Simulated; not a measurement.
# How long does CCSD(T) take for C2Cl2FI?

C2Cl2FI (SMILES FC(Cl)=C(Cl)I) has 6 atoms, and is taken here as neutral and with spin multiplicity 1. A run at the CCSD(T)/def2-TZVPP level (227 basis functions) finished in 2.7 min, on 4 threads of an AMD EPYC 7B13 (Zen 3). Every run below took under five minutes.

Neighbour distances: C–I 2.07 Å, C–Cl 1.70 Å, C–F 1.32 Å, C–C 1.33 Å. Single points, run with an electronic-structure code. Settings: core potential. Each run used 4 threads of an AMD EPYC 7B13 (Zen 3).

| Method | Basis | Energy (hartree) | Correlation energy (hartree) | HOMO–LUMO gap (eV) | Dipole (D) | Wall time | Notes |
| --- | --- | --- | --- | --- | --- | --- | --- |
| LDA | def2-TZVPP (227 functions) | −1389.53443 | – | 3.50 | – | 1.3 s |  |
| BLYP-D4 | def2-TZVPP (227 functions) | −1394.15159 | – | 3.49 | – | 1.8 s |  |
| B97M-V | def2-TZVPP (227 functions) | −1393.93472 | – | 4.05 | – | 6.0 s |  |
| r²SCAN-D4 | def2-TZVPP (227 functions) | −1394.19719 | – | 3.90 | 0.10 | 3.8 s | also forces |
| HSE06-D4 | def2-TZVPP (227 functions) | −1393.73257 | – | 4.80 | – | 3.6 s |  |
| PBE0-D4 | def2-TZVPP (227 functions) | −1393.75743 | – | 5.57 | – | 3.1 s |  |
| ωB97X-V | def2-TZVPP (227 functions) | −1394.01575 | – | 9.94 | – | 6.5 s |  |
| B2PLYP | def2-TZVPP (227 functions) | −1393.67712 | – | – | – | 5.5 s | 17 frozen orbitals |
| MP2 | def2-QZVPP (393 functions) | −1392.59446 | −1.68964 | – | – | 17 s | 17 frozen orbitals |
| RPA@PBE | def2-TZVPP (227 functions) | −1392.86353 | −2.06576 | – | – | 4.8 s | 17 frozen orbitals |
| CCSD(T) | def2-TZVPP (227 functions) | −1392.35825 | −1.48769 | – | – | 2.7 min | 17 frozen orbitals |

At the same numerical settings on the same kind of machine, B2PLYP/def2-TZVPP took about 4.4 times as long as LDA/def2-TZVPP, RPA@PBE/def2-TZVPP about 3.8 times and CCSD(T)/def2-TZVPP about 130 times. No ratio to LDA/def2-TZVPP is drawn for r²SCAN-D4/def2-TZVPP or MP2/def2-QZVPP, since the runs differ in settings.

The CCSD(T)/def2-TZVPP run was launched with `dft run in.yaml --threads 4 --pin off --events-out ev --progress --plain --max-ram 10444MiB`.

Each time is the wall time of a single run on a host shared with other jobs, which makes it rough. The program was a development build of December 2026, and later builds may differ in speed. Unless noted, its times include a search for a lower state from other starts. The results hold for the settings shown, and need not be converged.
